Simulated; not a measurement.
Timings for C2H6SnZn: LDA, CCSD(T) and more

C2H6SnZn has 10 atoms, and is taken here as neutral and with spin multiplicity 1. A run at the CCSD(T)/def2-TZVPP level (260 basis functions) finished in 2.2 min, on 4 threads of an Intel Xeon Platinum 8581C (Emerald Rapids). Every run below took under five minutes.

Neighbour distances: Sn–C 2.06 to 2.15 Å, Zn–C 2.19 Å, Sn–H 1.73 Å, C–H 1.09 Å. Single points, run with an electronic-structure code. Settings: core potential. Each one ran with 4 threads of an Intel Xeon Platinum 8581C (Emerald Rapids).

Method        Basis                       Energy (hartree)  Correlation energy (hartree)  HOMO–LUMO gap (eV)  Dipole (D)  Wall time  Notes
LDA           def2-TZVPP (260 functions)  −2069.48194       –                             1.25                –           1.4 s
BLYP-D4       def2-TZVPP (260 functions)  −2073.49324       –                             1.26                –           1.9 s
B97M-V        def2-TZVPP (260 functions)  −2073.12733       –                             1.28                –           6.5 s
r²SCAN-D4     def2-TZVPP (260 functions)  −2073.49198       –                             1.35                0.81        3.6 s      also forces
CAM-B3LYP-D4  def2-TZVPP (260 functions)  −2073.51645       –                             3.90                –           2.9 s
HSE06-D4      def2-TZVPP (260 functions)  −2073.12730       –                             1.61                –           2.7 s
PBE0-D4       def2-TZVPP (260 functions)  −2073.13475       –                             2.28                –           2.4 s
B2PLYP        def2-TZVPP (260 functions)  −2072.90738       –                             –                   –           4.2 s      15 frozen orbitals
MP2           def2-QZVPP (476 functions)  −2071.82683       −1.47597                      –                   –           42 s       15 frozen orbitals
RPA@PBE       def2-TZVPP (260 functions)  −2071.95696       −1.72654                      –                   –           5.5 s      15 frozen orbitals
CCSD(T)       def2-TZVPP (260 functions)  −2071.53173       −1.22722                      –                   –           2.2 min    15 frozen orbitals

On like hardware and at like settings, B2PLYP/def2-TZVPP took about 3.1 times as long as LDA/def2-TZVPP, RPA@PBE/def2-TZVPP about 4.1 times and CCSD(T)/def2-TZVPP about 99 times. No ratio to LDA/def2-TZVPP is drawn for r²SCAN-D4/def2-TZVPP or MP2/def2-QZVPP, since the runs differ in settings.

The CCSD(T)/def2-TZVPP run was launched with:
    dft run in.yaml --threads 4 --pin off --events-out ev --progress --plain --max-ram 10444MiB

Each time is the wall time of a single run on a shared host, where other jobs can slow it. The program was a development build of December 2026, and later builds may differ in speed. Unless noted, its times include a search for a lower state from other starts. Results belong to these settings; their convergence is not shown here.
